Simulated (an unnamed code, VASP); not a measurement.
# The cost of calculations on Rb3YBr6

The system is a crystal of composition Rb3YBr6. A relaxation of cell and atoms at the r²SCAN+rVV10 level (10 atoms, 4×4×4 k mesh) needed 4.8 min in the unnamed code, on 4 threads of an AMD EPYC 7R43 (Zen 3).

Starting cell: 10 atoms, space group R3, edges of 8.377 Å, angles of 58.8°, 40.41 Å³ per atom. Relaxation of cell and atoms, run with the unnamed code. Settings: plane waves to 500 eV with PAW; a 4×4×4 k mesh; no spin polarisation. r²SCAN+rVV10 took 4.8 min on 4 threads of an AMD EPYC 7R43 (Zen 3). Result: relaxed volume 39.62 Å³/atom, gap 4.99 eV.

The cell is the same as at the start above. Single point with forces and stress, run with VASP 6.6.1. Settings: plane waves to 500 eV with PAW (Br, Rb_sv, Y_sv); a 4×4×4 k mesh; no spin polarisation; PBEsol with 1 MPI rank on an AMD EPYC (Zen 5). Result: gap 4.51 eV, pressure 0.0 GPa, largest force 0.007 eV/Å.

The r²SCAN+rVV10 run was launched with `dft run input.yaml --threads 4 --pin off --max-ram 4608MiB --backend cpu --events-out ev --progress --plain --runs-dir out`.

Times are wall-clock times, each measured once on a shared host, where other jobs can slow it. The unnamed code was a development build of December 2026, and later builds may differ in speed. Gaps are read on the k mesh, which can miss the band edges. Results belong to these settings; their convergence is not shown here.
